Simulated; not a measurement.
# The cost of calculations on Mg3ZrN

The system is a crystal of composition Mg3ZrN. A run at the r²SCAN level (5 atoms, 10×10×4 k mesh) took 15 s, on 1 thread of an Intel Xeon at 2.7 GHz. Every run below took under five minutes.

Cell: 5 atoms, space group P4/mmm, edges of 3.205, 3.205 and 8.797 Å, angles of 90°, 18.07 Å³ per atom. Single points with forces and stress, computed with an electronic-structure code. Settings: a 10×10×4 k mesh; no spin polarisation. Hardware for each run: 1 thread of an Intel Xeon at 2.7 GHz.

| Method | Basis | Gap (eV) | Pressure (GPa) | Largest force (eV/Å) | Wall time | Notes |
| --- | --- | --- | --- | --- | --- | --- |
| PBE | PAW, 420 eV | none | 0.0 | 0.000 | 61 s | also bands on a path, DOS, Bader charges, populations and fields on a grid |
| r²SCAN | PAW, 500 eV | none | −1.0 | 0.066 | 15 s |  |

No cost ratio is given, since the runs differ in settings.

The r²SCAN run was launched with `dft run input.yaml --threads 1 --pin off --max-ram 2560MiB --backend cpu --events-out ev --progress --plain --runs-dir out`.

Times are wall-clock times, each measured once on a shared host, where other jobs can slow it. The program was a development build of December 2026, and later builds may differ in speed. The results hold for the settings shown, and need not be converged.
